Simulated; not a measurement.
# Cr2C: results and run times by method

The system is a crystal of composition Cr2C. A run at the r²SCAN level (12 atoms, 8×6×6 k mesh) finished in 95 s, on 1 thread of an Arm Neoverse V2. Every run below took under five minutes.

Cell: 12 atoms, space group Pbcn, edges of 4.339, 5.573 and 4.870 Å, angles of 90°, 9.82 Å³ per atom. Single points with forces and stress, computed with an electronic-structure code. Settings: an 8×6×6 k mesh; no spin polarisation. Each one ran with 1 thread of an Arm Neoverse V2.
- PBE (plane waves to 420 eV with PAW; also bands on a path, DOS, populations and fields on a grid): 3.5 min; no gap, pressure 0.0 GPa, largest force 0.002 eV/Å
- r²SCAN (plane waves to 500 eV with PAW): 95 s; no gap, pressure −4.7 GPa, largest force 0.080 eV/Å

No cost ratio is given, since the runs differ in settings.

The r²SCAN run was launched with `dft run input.yaml --threads 1 --pin off --max-ram 2560MiB --backend cpu --events-out ev --progress --plain --runs-dir out`.

Each time is the wall time of a single run on a host shared with other jobs, which makes it rough. The program was a development build of December 2026, and later builds may differ in speed. Results belong to these settings; their convergence is not shown here.
